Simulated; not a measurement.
# How long does r²SCAN take for CH2AlPTe?

CH2AlPTe has 6 atoms, and is taken here as neutral and with spin multiplicity 1. A run at the r²SCAN-D4/def2-SVP level (86 basis functions) took 4.2 s, on 1 thread of an Intel Xeon at 2.5 GHz (Skylake/Cascade Lake). Every run below took under ten seconds.

Neighbour distances include: Al–Te 2.58 Å, C–Te 2.07 Å, C–P 1.58 Å, Al–C 2.11 Å. Single points, computed with an electronic-structure code. Hardware for each run: 1 thread of an Intel Xeon at 2.5 GHz (Skylake/Cascade Lake).

| Method | Basis | Energy (hartree) | Wall time | Notes |
| --- | --- | --- | --- | --- |
| r²SCAN-D4 | def2-SVP (86 functions) | −890.89272 | 4.2 s | no search from other starts; core potential |
| HF | STO-3G (52 functions) | −7161.58948 | 1.7 s |  |

No ratio is drawn from the two times, since the runs differ in settings.

The r²SCAN-D4/def2-SVP run was launched with `dft run input.yaml --threads 1 --pin off --max-ram 2610MiB --events-out events.jsonl --progress --plain --runs-dir runs`.

Times are wall-clock times, each measured once on a shared host, where other jobs can slow it. The program was a development build of December 2026, and later builds may differ in speed. Unless noted, its times include a search for a lower state from other starts. Results belong to these settings; their convergence is not shown here.
